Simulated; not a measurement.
# How long does B3LYP take for C7H14O?

C7H14O (SMILES CC1CCCC(O)C1) has 22 atoms, and is taken here as neutral and with spin multiplicity 3, which need not be its ground state. A run at the B3LYP-D4/def2-TZVP level (332 basis functions) finished in 63 s, on 4 threads of an Intel Xeon at 2.5 GHz (Skylake/Cascade Lake).

Neighbour distances: C–O 1.43 Å, C–C 1.52 to 1.53 Å, O–H 0.96 Å, C–H 1.09 to 1.10 Å. Single point with forces, run with an electronic-structure code. Settings: def2-TZVP (332 functions); unrestricted. B3LYP-D4 took 63 s on 4 threads of an Intel Xeon at 2.5 GHz (Skylake/Cascade Lake). Result: energy −350.33165 hartree, dipole 3.83 D.

Another geometry was used too. Neighbour distances: C–O 1.41 Å, C–C 1.52 to 1.53 Å, O–H 0.96 Å, C–H 1.09 to 1.11 Å. Single point, computed with an electronic-structure code. Settings: def2-SVP (182 functions); unrestricted; no search from other starts. r²SCAN-D4 took 3.9 s on 4 threads of an Intel Xeon Platinum 8488C (Sapphire Rapids). Result: energy −349.69241 hartree.

The B3LYP-D4/def2-TZVP run was launched with `dft run input.yaml --threads 4 --pin off --max-ram 11264MiB --backend cpu --events-out ev --progress --plain --runs-dir out`.

Each time is the wall time of a single run on a host shared with other jobs, which makes it rough. The program was a development build of December 2026, and later builds may differ in speed. Unless noted, its times include a search for a lower state from other starts. The results hold for the settings shown, and need not be converged.
